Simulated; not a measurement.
# B3N4H6F at 3 levels of theory: results, times and hardware

B3N4H6F (SMILES NN1BNB(F)NB1) has 14 atoms, and is taken here as neutral and with spin multiplicity 1. A run at the CCSD(T)/def2-SVP level (142 basis functions) finished in 64 s, on 2 threads of an Arm Neoverse V2.

Neighbour distances include: B–F 1.34 Å, N–N 1.43 Å, B–N 1.42 to 1.44 Å, N–H 1.01 to 1.02 Å. Single points, run with an electronic-structure code. Hardware for each run: 2 threads of an Arm Neoverse V2.
- MP2 (def2-TZVPP, 332 functions; 8 frozen orbitals): 15 s; energy −396.58209 hartree, correlation energy −1.35125 hartree
- CCSD(T) (def2-SVP, 142 functions; 8 frozen orbitals): 64 s; energy −395.93709 hartree, correlation energy −1.16423 hartree

No ratio is drawn from the two times, since the runs differ in settings.

Another geometry was used too. Neighbour distances include: B–F 1.35 Å, N–N 1.43 Å, B–N 1.41 to 1.42 Å, N–H 1.01 to 1.02 Å. Single point, run with an electronic-structure code. Settings: def2-SVP (142 functions); no search from other starts. r²SCAN-D4 took 3.6 s on 2 threads of an Arm Neoverse V2. Result: energy −396.77655 hartree, HOMO–LUMO gap 4.66 eV.

The CCSD(T)/def2-SVP run was launched with `dft run input.yaml --threads 2 --pin off --max-ram 5220MiB --events-out events.jsonl --progress --plain --runs-dir runs`.

Each time is the wall time of a single run on a shared host, where other jobs can slow it. The program was a development build of December 2026, and later builds may differ in speed. Unless noted, its times include a search for a lower state from other starts. Results belong to these settings; their convergence is not shown here.
